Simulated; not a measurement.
# How long does CCSD(T) take for CH4LiNSi?

CH4LiNSi has 8 atoms, and is taken here as neutral and with spin multiplicity 1. A run at the CCSD(T)/def2-TZVPP level (179 basis functions) needed 39 s, on 2 threads of an Arm Neoverse V1. Every run below took under a minute.

Neighbour distances include: Si–N 1.71 Å, Li–Si 2.79 Å, C–N 1.30 Å, Li–C 2.00 Å. Single points, computed with an electronic-structure code. Settings: def2-TZVPP (179 functions). Each run used 2 threads of an Arm Neoverse V1.
- PBE-D4: 2.0 s; energy −391.99162 hartree
- r²SCAN-D4: 4.4 s; energy −392.19346 hartree
- B3LYP-D4: 3.1 s; energy −392.32717 hartree
- PBE0-D4: 3.0 s; energy −392.02698 hartree, HOMO–LUMO gap 3.65 eV
- ωB97M-V: 11 s; energy −392.21257 hartree
- CCSD(T) (7 frozen orbitals): 39 s; energy −391.62492 hartree, correlation energy −0.58731 hartree

At the same numerical settings on the same kind of machine, r²SCAN-D4 took about 2.2 times as long as PBE-D4, ωB97M-V about 5.5 times and CCSD(T) about 19 times.

The CCSD(T) run was launched with `dft run in.yaml --threads 2 --pin off --events-out ev --progress --plain --max-ram 4352MiB`.

Times are wall-clock times, each measured once on a shared host, where other jobs can slow it. The program was a development build of December 2026, and later builds may differ in speed. Unless noted, its times include a search for a lower state from other starts. Results belong to these settings; their convergence is not shown here.
